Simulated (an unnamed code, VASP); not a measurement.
# Mg2ZnO3: results and run times by method

The system is a crystal of composition Mg2ZnO3. A relaxation of cell and atoms at the r²SCAN+rVV10 level (6 atoms, 8×8×8 k mesh) finished in 1.7 min in the unnamed code, on 2 threads of an Arm Neoverse V2.

Starting cell: 6 atoms, space group Imm2, edges of 5.587 Å, angles of 146.3°, 59.9° and 132.1°, 11.86 Å³ per atom. Relaxation of cell and atoms, run with the unnamed code. Further output: fields on a grid. Settings: plane waves to 500 eV with PAW; an 8×8×8 k mesh; no spin polarisation. r²SCAN+rVV10 took 1.7 min on 2 threads of an Arm Neoverse V2. Result: relaxed volume 11.74 Å³/atom, gap 2.92 eV.

The cell is the same as at the start above. Single point with forces, stress and fields on a grid, run with VASP 6.6.1. Settings: plane waves to 600 eV with PAW (Mg, O, Zn); an 8×8×8 k mesh; no spin polarisation. PBEsol result: gap 2.30 eV, pressure 0.0 GPa, largest force 0.069 eV/Å.

The r²SCAN+rVV10 run was launched with `dft run input.yaml --threads 2 --pin off --max-ram 2211MiB --backend cpu --events-out ev --progress --plain --runs-dir out`.

Each time is the wall time of a single run on a shared host, where other jobs can slow it. The times of the unnamed code are those of a development build of December 2026. Gaps are read on the k mesh, which can miss the band edges. Results belong to these settings; their convergence is not shown here.
